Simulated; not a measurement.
# How long does r²SCAN take for Pt5AgSi?

The system is a crystal of composition Pt5AgSi. A relaxation of cell and atoms at the r²SCAN level (7 atoms, 4×4×4 k mesh) needed 71 s, on 1 thread of an Intel Xeon Platinum 8488C (Sapphire Rapids).

Starting cell: 7 atoms, space group P4/mmm, edges of 3.974, 3.974 and 7.104 Å, angles of 90°, 16.02 Å³ per atom. Relaxations of cell and atoms, run with an electronic-structure code. Settings: no spin polarisation.

| Method | Basis | k mesh | Relaxed volume (Å³/atom) | Gap (eV) | Wall time | Hardware | Notes |
| --- | --- | --- | --- | --- | --- | --- | --- |
| PBE | PAW, 420 eV | 10×10×6 | 15.99 | none | 71 s | 2 threads, Intel Xeon at 2.8 GHz (Skylake/Cascade Lake) | also fields on a grid |
| r²SCAN | PAW, 500 eV | 4×4×4 | 15.58 | none | 71 s | 1 thread, Intel Xeon Platinum 8488C (Sapphire Rapids) |  |

No cost ratio is given, since the runs differ in hardware and settings.

The r²SCAN run was launched with `dft run input.yaml --threads 1 --pin off --max-ram 2560MiB --backend cpu --events-out ev --progress --plain --runs-dir out`.

Each time is the wall time of a single run on a shared host, where other jobs can slow it. The times of the program are those of a development build of December 2026. Results belong to these settings; their convergence is not shown here.
